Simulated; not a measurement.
# Timings for C2H4Na: r²SCAN, CCSD(T) and more

C2H4Na (SMILES [CH2][CH][NaH]) has 7 atoms, and is taken here as neutral and with spin multiplicity 2. A run at the CCSD(T)/def2-TZVP level (118 basis functions) took 2.8 min, on 1 thread of an AMD EPYC (Zen 3). Every run below took under five minutes.

Neighbour distances: Na–C 2.43 Å, C–C 1.33 Å, Na–H 2.00 Å, C–H 1.11 Å. Single points, run with an electronic-structure code. Settings: unrestricted. Each run used 1 thread of an AMD EPYC (Zen 3).

| Method | Basis | Energy (hartree) | Correlation energy (hartree) | Dipole (D) | Wall time | Notes |
| --- | --- | --- | --- | --- | --- | --- |
| PBE0 | def2-TZVPD (145 functions) | −240.58400 | – | 2.57 | 20 s | also forces |
| CCSD(T) | def2-TZVP (118 functions) | −240.33689 | −0.53306 | – | 2.8 min | 3 frozen orbitals |

No cost ratio is given, since the runs differ in settings. ⟨S²⟩ of the unrestricted determinant reaches 1.01, against 0.75 for a pure spin state. The T1 diagnostic reaches 0.050, so coupled cluster is less dependable here than usual.

Another geometry was used too. Neighbour distances: Na–C 2.39 Å, C–C 1.30 Å, Na–H 1.62 Å, C–H 1.08 to 1.09 Å. Single point, run with an electronic-structure code. Settings: def2-SVP (63 functions); unrestricted; no search from other starts. r²SCAN-D4 took 5.7 s on 1 thread of an AMD EPYC (Zen 3). Result: energy −240.55084 hartree.

The CCSD(T)/def2-TZVP run was launched with `dft run input.yaml --threads 1 --pin off --max-ram 2610MiB --events-out events.jsonl --progress --plain --runs-dir runs`.

Times are wall-clock times, each measured once on a shared host, where other jobs can slow it. The times of the program are those of a development build of December 2026. Unless noted, its times include a search for a lower state from other starts. Results belong to these settings; their convergence is not shown here.
